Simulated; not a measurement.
KLuMo2O8: results and run times by method

The system is a crystal of composition KLuMo2O8. A relaxation of cell and atoms at the r²SCAN level (12 atoms, 6×6×4 k mesh) needed 21 s, on 8 threads of an AMD EPYC 9R45 (Zen 5).

Starting cell: 12 atoms, space group P-3m1, edges of 6.017, 6.017 and 7.943 Å, angles of 90°, 90° and 120°, 20.75 Å³ per atom. Relaxations of cell and atoms, computed with an electronic-structure code. Settings: a 6×6×4 k mesh; no spin polarisation.

Method  Basis        Relaxed volume (Å³/atom)  Gap (eV)  Wall time  Hardware                                        Notes
PBE+U   PAW, 420 eV  19.90                     4.41      14 s       8 threads, Intel Xeon 6975P-C (Granite Rapids)  U = 4 eV on O
r²SCAN  PAW, 500 eV  18.30                     4.49      21 s       8 threads, AMD EPYC 9R45 (Zen 5)

No cost ratio is given, since the runs differ in hardware and settings.

The r²SCAN run was launched with:
    dft run input.yaml --threads 8 --pin off --max-ram 14336MiB --backend cpu --events-out ev --progress --plain --runs-dir out

Times are wall-clock times, each measured once on a host shared with other jobs, which makes it rough. The times of the program are those of a development build of December 2026. Gaps are read on the k mesh, which can miss the band edges. Results belong to these settings; their convergence is not shown here.
